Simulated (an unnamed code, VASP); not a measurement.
# What PBE and HSE06 cost for C16H4

The system is a slab of composition C16H4. A run at the HSE06 level (20 atoms, 4×4×1 k mesh) needed 30 min in VASP, with 2 MPI ranks on an Intel Xeon Platinum 8488C (Sapphire Rapids).

Starting cell: 20 atoms, edges of 2.522, 5.045 and 19.260 Å, angles of 90°. Relaxations of the atoms, run with the unnamed code. Further output: fields on a grid. Settings: an 8×4×1 k mesh; no spin polarisation. Each run used 2 threads of an Intel Xeon at 2.3 GHz.

| Method | Basis | Gap (eV) |
| --- | --- | --- |
| LDA | PAW, 420 eV | 3.49 |
| PBE | PAW, 420 eV | 3.44 |
| r²SCAN | PAW, 500 eV | 3.98 |

No ratio to PBE is drawn for r²SCAN, since the runs differ in settings. A busy host probably lengthened the run of LDA.

Another structure of this composition: 20 atoms, edges of 2.513, 2.513 and 28.827 Å, angles of 90°. Single points with forces and stress, run with VASP 6.6.1. Settings: plane waves to 520 eV with PAW (C, H); no spin polarisation.

| Method | k mesh | Gap (eV) | Largest force (eV/Å) | Wall time | Hardware | Notes |
| --- | --- | --- | --- | --- | --- | --- |
| PBEsol | 6×6×1 | 2.11 | 0.026 | 4.4 min | 1 MPI rank, Intel Xeon Platinum 8488C (Sapphire Rapids) |  |
| HSE06 | 4×4×1 | 2.73 | 0.927 | 30 min | 2 MPI ranks, Intel Xeon Platinum 8488C (Sapphire Rapids) | PRECFOCK = Fast; also fields on a grid |

No cost ratio is given, since the runs differ in hardware and settings. The time of HSE06 includes a first step with PBE, which took 73 s. A busy host probably lengthened the run of PBEsol.

Each step of the HSE06 run was launched with `mpirun -np 2 vasp_std > vasp.out`.

Each time is the wall time of a single run on a shared host, where other jobs can slow it. Gaps lie between the cell's highest filled and lowest empty level on the k mesh. The results hold for the settings shown, and need not be converged.
